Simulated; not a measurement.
# Be9O9: results and run times by method

Be9O9 has 18 atoms, and is taken here with a charge of +1 and with spin multiplicity 2. A run at the B3LYP-D4/def2-TZVP level (450 basis functions) took 5.5 s, on one NVIDIA H100 GPU and 2 threads of an AMD EPYC 7R13 (Zen 3), building on an earlier run. Every run below took under ten seconds.

Neighbour distances: Be–O 1.55 to 1.64 Å, Be–Be 2.09 Å. Single points, run with an electronic-structure code. Settings: def2-TZVP (450 functions); unrestricted; no search from other starts; density fitting. Each run used one NVIDIA H100 GPU and 2 threads of an AMD EPYC 7R13 (Zen 3).
- PBE-D4 (started from an earlier run): 4.9 s; energy −810.03910 hartree
- B3LYP-D4 (started from an earlier run): 5.5 s; energy −811.08415 hartree
- PBE0-D4: 7.0 s; energy −810.04533 hartree

No ratio to PBE-D4 is drawn for B3LYP-D4 or PBE0-D4, because of different settings or a start from an earlier run.

The B3LYP-D4 run was launched with `dft run in.yaml --threads 2 --pin off --events-out ev --progress --plain --max-ram 22528MiB --backend cuda --devices 0, --max-vram 18GiB`.

Times are wall-clock times, each measured once on a shared host, where other jobs can slow it. Other jobs may have used the GPU too. The times of the program are those of a development build of December 2026. Results belong to these settings; their convergence is not shown here.
